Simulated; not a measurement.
# Ge2Si at 4 levels of theory: results, times and hardware

The system is a crystal of composition Ge2Si. A run at the HSE06 level (6 atoms, 6×6×2 k mesh) finished in 1.8 min, on 4 threads of an Arm Neoverse V2. Every run below took under five minutes.

Cell: 6 atoms, space group P3m1, edges of 3.954, 3.954 and 9.658 Å, angles of 90°, 90° and 120°, 21.79 Å³ per atom. Single points with forces and stress, run with an electronic-structure code. Settings: no spin polarisation.
- PBE (plane waves to 420 eV with PAW; 12×12×4 mesh; also bands on a path): 15 s on 4 threads of an Arm Neoverse V2; gap 0.56 eV, pressure 2.6 GPa, largest force 0.062 eV/Å
- r²SCAN (plane waves to 500 eV with PAW; 6×6×2 mesh): 4.8 s on 4 threads of an Arm Neoverse V1; gap 0.84 eV, pressure 0.0 GPa, largest force 0.003 eV/Å
- HSE06 (plane waves to 420 eV with PAW; 6×6×2 mesh; also bands on a path): 1.8 min on 4 threads of an Arm Neoverse V2; gap 1.15 eV, pressure 0.3 GPa, largest force 0.008 eV/Å
- PBE0 (plane waves to 420 eV with PAW; 6×6×2 mesh; also bands on a path and fields on a grid): 1.9 min on 4 threads of an Arm Neoverse V2; gap 1.78 eV, pressure 0.1 GPa, largest force 0.009 eV/Å

No ratio to PBE is drawn for r²SCAN, HSE06 or PBE0, since the runs differ in hardware or settings.

Starting cell: 6 atoms, space group P3m1, edges of 3.996, 3.996 and 9.789 Å, angles of 90°, 90° and 120°, 22.56 Å³ per atom. Relaxation of cell and atoms, run with an electronic-structure code. Settings: plane waves to 500 eV with PAW; a 6×6×2 k mesh; no spin polarisation. r²SCAN took 17 s on 4 threads of an Arm Neoverse V2. Result: relaxed volume 21.79 Å³/atom, gap 0.84 eV.

The HSE06 run was launched with `dft run input.yaml --threads 4 --pin off --max-ram 6451MiB --backend cpu --events-out ev --progress --plain --runs-dir out`.

Times are wall-clock times, each measured once on a host shared with other jobs, which makes it rough. The program was a development build of December 2026, and later builds may differ in speed. Gaps are read on the k mesh, which can miss the band edges. Results belong to these settings; their convergence is not shown here.
